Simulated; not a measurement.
# How long does CCSD(T) take for Au2H4?

Au2H4 has 6 atoms, and is taken here with a charge of +1 and with spin multiplicity 2. A run at the CCSD(T)/def2-TZVP level (104 basis functions) finished in 50 s, on 4 threads of an Arm Neoverse V2, building on an earlier run. Every run below took under a minute.

Neighbour distances: Au–Au 2.64 Å, Au–H 1.85 Å. Single points, run with an electronic-structure code. Settings: def2-TZVP (104 functions); unrestricted; core potential; started from an earlier run. Each run used 4 threads of an Arm Neoverse V2.

| Method | Energy (hartree) | Correlation energy (hartree) | Wall time | Notes |
| --- | --- | --- | --- | --- |
| PBE-D4 | −273.61808 | – | 1.4 s | no search from other starts |
| revPBE-D4 | −273.72678 | – | 1.4 s | no search from other starts |
| B97M-V | −273.51225 | – | 5.5 s | no search from other starts |
| r²SCAN-D4 | −273.65588 | – | 2.9 s | no search from other starts |
| HF | −271.60979 | – | 0.50 s | no search from other starts |
| B3LYP-D4 | −273.65436 | – | 1.8 s | no search from other starts |
| PBE0-D4 | −273.53016 | – | 3.6 s | also forces |
| ωB97X-V | −273.47014 | – | 5.5 s | no search from other starts |
| B2PLYP | −273.13808 | – | 2.3 s | no frozen orbitals; no search from other starts |
| RPA@PBE | −272.72313 | −1.17027 | 2.2 s | no frozen orbitals; no search from other starts |
| CCSD(T) | −272.45108 | −0.84129 | 50 s | no frozen orbitals; no search from other starts |

No ratio to PBE-D4 is drawn for the higher levels, because of different settings or a start from an earlier run.

The CCSD(T) run was launched with `dft run in.yaml --threads 4 --pin off --events-out ev --progress --plain --max-ram 3916MiB`.

Each time is the wall time of a single run on a host shared with other jobs, which makes it rough. The times of the program are those of a development build of December 2026. Unless noted, its times include a search for a lower state from other starts. The results hold for the settings shown, and need not be converged.
